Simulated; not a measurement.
The cost of calculations on CNa8

CNa8 has 9 atoms, and is taken here with a charge of −1 and with spin multiplicity 2. A run at the RPA@PBE/def2-TZVPD level (317 basis functions) finished in 56 s, on 4 threads of an Arm Neoverse V2, building on an earlier run.

Neighbour distances: Na–Na 3.28 to 3.98 Å, Na–C 2.37 to 2.41 Å. Single points, run with an electronic-structure code. Settings: unrestricted; no search from other starts. Each run used 4 threads of an Arm Neoverse V2.

Method      Basis                       Energy (hartree)  Correlation energy (hartree)  Wall time  Notes
BLYP-D4     def2-TZVPD (317 functions)  −1336.42686       –                             46 s       started from an earlier run
PBE-D4      def2-TZVPD (317 functions)  −1335.46948       –                             48 s       started from an earlier run; also forces
r²SCAN-D4   def2-TZVPD (317 functions)  −1336.15139       –                             1.9 min    started from an earlier run
HF          STO-3G (77 functions)       −1314.48616       –                             0.80 s
B3LYP-D4    def2-TZVPD (317 functions)  −1336.53326       –                             77 s       started from an earlier run
PBE0-D4     def2-TZVPD (317 functions)  −1335.56133       –                             49 s       started from an earlier run
r²SCAN0-D4  def2-TZVPD (317 functions)  −1336.08183       –                             82 s       started from an earlier run
MP2         def2-TZVPD (317 functions)  −1334.16409       −1.50048                      44 s       9 frozen orbitals; started from an earlier run
RPA@PBE     def2-TZVPD (317 functions)  −1335.03910       −2.52144                      56 s       9 frozen orbitals; started from an earlier run

No ratio to PBE-D4/def2-TZVPD is drawn for the higher levels, since the runs differ in settings. The highest filled level lies above zero in at least one run, where the extra charge is then held only by the finite basis. ⟨S²⟩ of the unrestricted determinant reaches 4.24, against 0.75 for a pure spin state.

The RPA@PBE/def2-TZVPD run was launched with:
    dft run in.yaml --threads 4 --pin off --events-out ev --progress --plain --max-ram 4787MiB

Times are wall-clock times, each measured once on a host shared with other jobs, which makes it rough. The program was a development build of December 2026, and later builds may differ in speed. The results hold for the settings shown, and need not be converged.
